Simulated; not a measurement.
# How long does HSE06 take for MgGa47N48?

The system is a supercell of composition MgGa47N48 with a charge of −1 per cell. A run at the HSE06 level (96 atoms, 1×1×1 shifted k mesh) finished in 82 s, on one NVIDIA GB300 GPU and 8 threads of an Arm Neoverse V2. Every run below took under five minutes.

Cell: 96 atoms, edges of 9.548, 11.025 and 10.371 Å, angles of 90°, 11.37 Å³ per atom. Single points with forces, populations and analysis of states, computed with an electronic-structure code. Settings: a 1×1×1 shifted k mesh; no spin polarisation; symmetry off.
- LDA (plane waves to 420 eV with PAW): 9.5 s on one NVIDIA H100 GPU and 4 threads of an AMD EPYC 7R13 (Zen 3); gap 3.00 eV, largest force 0.085 eV/Å
- PBE (plane waves to 420 eV with PAW): 10 s on one NVIDIA H100 GPU and 4 threads of an AMD EPYC 7R13 (Zen 3); gap 3.01 eV, largest force 0.149 eV/Å
- r²SCAN (plane waves to 500 eV with PAW): 11 s on one NVIDIA H100 GPU and 4 threads of an AMD EPYC 7R13 (Zen 3); gap 3.44 eV, largest force 0.028 eV/Å
- HSE06 (plane waves to 420 eV with PAW): 82 s on one NVIDIA GB300 GPU and 8 threads of an Arm Neoverse V2; gap 4.31 eV, largest force 0.044 eV/Å
- PBE0 (plane waves to 420 eV with PAW): 78 s on one NVIDIA H100 GPU and 4 threads of an AMD EPYC 7R13 (Zen 3); gap 5.04 eV, largest force 0.049 eV/Å

No ratio to PBE is drawn for r²SCAN, HSE06 or PBE0, because of different hardware or settings or a GPU on a shared host. From PBE to HSE06 the gap goes from 3.01 to 4.31 eV.

Starting cell: 96 atoms, edges of 9.548, 11.025 and 10.371 Å, angles of 90°, 11.37 Å³ per atom. Its atoms' positions may differ from those above. Relaxation of the atoms, computed with an electronic-structure code. Further output: populations, fields on a grid and analysis of states. Settings: plane waves to 420 eV with PAW; a 1×1×1 shifted k mesh; no spin polarisation; symmetry off. HSE06 took 1.9 min on one NVIDIA H100 GPU and 4 threads of an AMD EPYC 7R13 (Zen 3). Result: gap 4.31 eV.

The HSE06 (single point) run was launched with `dft run in.yaml --threads 8 --pin off --max-ram 118750MiB --runs-dir r --events-out ev --progress --plain --backend cuda --devices 0,`.

Times are wall-clock times, each measured once on a host shared with other jobs, which makes it rough. Other jobs may have used the GPU too. The times of the program are those of a development build of December 2026. Gaps lie between the cell's highest filled and lowest empty level on the k mesh. The results hold for the settings shown, and need not be converged.
